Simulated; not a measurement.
Timings for P3NH5F: HF and r²SCAN

P3NH5F (SMILES NPPPF) has 10 atoms, and is taken here as neutral and with spin multiplicity 1. A run at the r²SCAN-D4/def2-SVP level (107 basis functions) took 1.1 s, on 2 threads of an Intel Xeon 6975P-C (Granite Rapids).

Neighbour distances include: P–P 2.17 to 2.19 Å, P–F 1.63 Å, P–N 1.69 Å, P–H 1.40 to 1.41 Å. Single points, run with an electronic-structure code. Each run used 2 threads of an Intel Xeon 6975P-C (Granite Rapids).

Method     Basis                     Energy (hartree)  HOMO–LUMO gap (eV)  Wall time  Notes
r²SCAN-D4  def2-SVP (107 functions)  −1181.07499       4.19                1.1 s      no search from other starts
HF         STO-3G (42 functions)     −1165.41398       –                   0.14 s

No ratio is drawn from the two times, since the runs differ in settings.

The r²SCAN-D4/def2-SVP run was launched with:
    dft run input.yaml --threads 2 --pin off --max-ram 4350MiB --events-out events.jsonl --progress --plain --runs-dir runs

Each time is the wall time of a single run on a shared host, where other jobs can slow it. The times of the program are those of a development build of December 2026. Unless noted, its times include a search for a lower state from other starts. The results hold for the settings shown, and need not be converged.
